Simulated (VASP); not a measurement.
# What revPBE and r²SCAN cost for Ba2WNi

The system is a crystal of composition Ba2WNi. A run at the r²SCAN level (4 atoms, 10×10×10 k mesh) needed 28 min in VASP, with 1 MPI rank on an AMD EPYC (Zen 5).

Cell: 4 atoms, space group R-3m, edges of 4.226, 4.226 and 7.574 Å, angles of 106.2°, 90° and 120°, 27.72 Å³ per atom. Single points with forces and stress, run with VASP 6.6.1. Hardware for each run: 1 MPI rank on an AMD EPYC (Zen 5).
- revPBE+SOC (plane waves to 600 eV with PAW (Ba_sv, Ni, W_sv); 5×5×5 mesh; noncollinear spin; also populations): 6.3 min; pressure 6.3 GPa, largest force 0.159 eV/Å
- r²SCAN (plane waves to 660 eV with PAW (Ba_sv, Ni, W_sv); 10×10×10 mesh; no spin polarisation; also fields on a grid): 28 min; no gap, pressure 3.8 GPa, largest force 0.160 eV/Å

No cost ratio is given, since the runs differ in settings. The time of r²SCAN includes a first step with PBE, which took 6.0 min.

Each step of the r²SCAN run was launched with `mpirun -np 1 vasp_std > vasp.out`.

Each time is the wall time of a single run on a shared host, where other jobs can slow it. The results hold for the settings shown, and need not be converged.
